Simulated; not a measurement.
# C4H5Cl2N at 3 levels of theory: results, times and hardware

C4H5Cl2N (SMILES N#CCCC(Cl)Cl) has 12 atoms, and is taken here as neutral and with spin multiplicity 1. A run at the CCSD(T)/def2-SVP level (131 basis functions) needed 17 s, on 4 threads of an Arm Neoverse V1. Every run below took under a minute.

Neighbour distances: C–Cl 1.80 Å, C–N 1.17 Å, C–C 1.46 to 1.54 Å, C–H 1.10 to 1.11 Å. Single points, computed with an electronic-structure code. Each run used 4 threads of an Arm Neoverse V1.
- MP2 (def2-TZVPP, 309 functions; 15 frozen orbitals): 7.8 s; energy −1129.15025 hartree, correlation energy −1.22989 hartree
- CCSD(T) (def2-SVP, 131 functions; 15 frozen orbitals): 17 s; energy −1128.43007 hartree, correlation energy −1.06262 hartree

No cost ratio is given, since the runs differ in settings.

Another geometry was used too. Neighbour distances: C–Cl 1.78 Å, C–N 1.14 Å, C–C 1.44 to 1.53 Å, C–H 1.09 Å. Single point, computed with an electronic-structure code. Settings: def2-SVP (131 functions); no search from other starts. r²SCAN-D4 took 1.8 s on 4 threads of an Arm Neoverse V1. Result: energy −1129.94278 hartree.

The CCSD(T)/def2-SVP run was launched with `dft run input.yaml --threads 4 --pin off --max-ram 7830MiB --events-out events.jsonl --progress --plain --runs-dir runs`.

Times are wall-clock times, each measured once on a shared host, where other jobs can slow it. The times of the program are those of a development build of December 2026. Unless noted, its times include a search for a lower state from other starts. Results belong to these settings; their convergence is not shown here.
